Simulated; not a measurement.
# AlSiH3OCl at 11 levels of theory: results, times and hardware

AlSiH3OCl has 7 atoms, and is taken here as neutral and with spin multiplicity 2. A run at the CCSD(T)/def2-TZVPP level (199 basis functions) finished in 5.5 s, on one NVIDIA H100 GPU and 4 threads of an AMD EPYC 7R13 (Zen 3).

Neighbour distances: Al–Cl 2.11 Å, Si–O 1.63 Å, Al–O 1.68 Å, Si–H 1.49 Å. The geometry need not be a minimum. Single points, computed with an electronic-structure code. Settings: unrestricted.

| Method | Basis | Energy (hartree) | Correlation energy (hartree) | Wall time | Hardware | Notes |
| --- | --- | --- | --- | --- | --- | --- |
| BLYP-D4 | def2-TZVPP (199 functions) | −1069.34065 | – | 1.8 s | 4 threads, AMD EPYC 7R13 (Zen 3) |  |
| PBE-D4 | def2-TZVPP (199 functions) | −1068.78468 | – | 1.7 s | 4 threads, AMD EPYC 7R13 (Zen 3) |  |
| B97M-V | def2-TZVPP (199 functions) | −1069.06555 | – | 6.0 s | 4 threads, AMD EPYC 7R13 (Zen 3) |  |
| r²SCAN-D4 | def2-TZVPP (199 functions) | −1069.22668 | – | 3.8 s | 4 threads, AMD EPYC 7R13 (Zen 3) |  |
| B3LYP-D4 | def2-TZVPP (199 functions) | −1069.41476 | – | 2.8 s | 4 threads, AMD EPYC 7R13 (Zen 3) |  |
| PBE0-D4 | def2-TZVPP (199 functions) | −1068.87565 | – | 2.7 s | 4 threads, AMD EPYC 7R13 (Zen 3) |  |
| ωB97M-V | def2-TZVPP (199 functions) | −1069.25533 | – | 7.5 s | 4 threads, AMD EPYC 7R13 (Zen 3) |  |
| B2PLYP | def2-TZVPP (199 functions) | −1068.93135 | – | 3.5 s | 4 threads, AMD EPYC 7R13 (Zen 3) | 16 frozen orbitals |
| MP2 | def2-QZVPP (357 functions) | −1067.86636 | −0.64908 | 3.5 s | 1 × NVIDIA H100 + 4 threads, AMD EPYC 7R13 (Zen 3) | 16 frozen orbitals |
| RPA@PBE | def2-TZVPP (199 functions) | −1068.14406 | −1.01701 | 3.9 s | 4 threads, AMD EPYC 7R13 (Zen 3) | 16 frozen orbitals |
| CCSD(T) | def2-TZVPP (199 functions) | −1067.84287 | −0.65911 | 5.5 s | 1 × NVIDIA H100 + 4 threads, AMD EPYC 7R13 (Zen 3) | 16 frozen orbitals |

No ratio to PBE-D4/def2-TZVPP is drawn for the higher levels, because of different hardware or settings or searches for a lower state.

Neighbour distances at the start: Al–Cl 2.13 Å, Si–O 1.66 Å, Al–O 1.78 Å, Si–H 1.48 Å. Geometry optimisation, computed with an electronic-structure code. Settings: def2-TZVP (160 functions); unrestricted. PBE0-D4 took 37 s on one NVIDIA H100 GPU and 4 threads of an AMD EPYC 7R13 (Zen 3). Result: energy −1068.87501 hartree, dipole 1.38 D.

The CCSD(T)/def2-TZVPP run was launched with `dft run in.yaml --threads 4 --pin off --events-out ev --progress --plain --max-ram 66560MiB --backend cuda --devices 0, --max-vram 37GiB`.

Times are wall-clock times, each measured once on a shared host, where other jobs can slow it. Other jobs may have used the GPU too. The times of the program are those of a development build of December 2026. Unless noted, its times include a search for a lower state from other starts. Results belong to these settings; their convergence is not shown here.
